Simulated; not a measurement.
# How long does B2PLYP take for C9H24Si9?

C9H24Si9 has 42 atoms, and is taken here with a charge of +1 and with spin multiplicity 2. A run at the B2PLYP/def2-TZVP level (756 basis functions) finished in 36 s, on one NVIDIA H100 GPU and 2 threads of an AMD EPYC 7R13 (Zen 3), building on an earlier run.

Neighbour distances: Si–C 1.90 to 1.91 Å, Si–H 1.51 Å, C–H 1.11 Å. Single points, computed with an electronic-structure code. Settings: def2-TZVP (756 functions); unrestricted; no search from other starts; density fitting. Hardware for each run: one NVIDIA H100 GPU and 2 threads of an AMD EPYC 7R13 (Zen 3).

| Method | Energy (hartree) | Wall time | Notes |
| --- | --- | --- | --- |
| PBE-D4 | −2961.24551 | 50 s | started from an earlier run |
| PBE0-D4 | −2961.55394 | 57 s |  |
| B2PLYP | −2961.53532 | 36 s | 54 frozen orbitals; started from an earlier run |

No ratio to PBE-D4 is drawn for PBE0-D4 or B2PLYP, because of different settings or a start from an earlier run.

The B2PLYP run was launched with `dft run in.yaml --threads 2 --pin off --events-out ev --progress --plain --max-ram 32768MiB --backend cuda --devices 0, --max-vram 18GiB`.

Times are wall-clock times, each measured once on a host shared with other jobs, which makes it rough. Other jobs may have used the GPU too. The program was a development build of December 2026, and later builds may differ in speed. The results hold for the settings shown, and need not be converged.
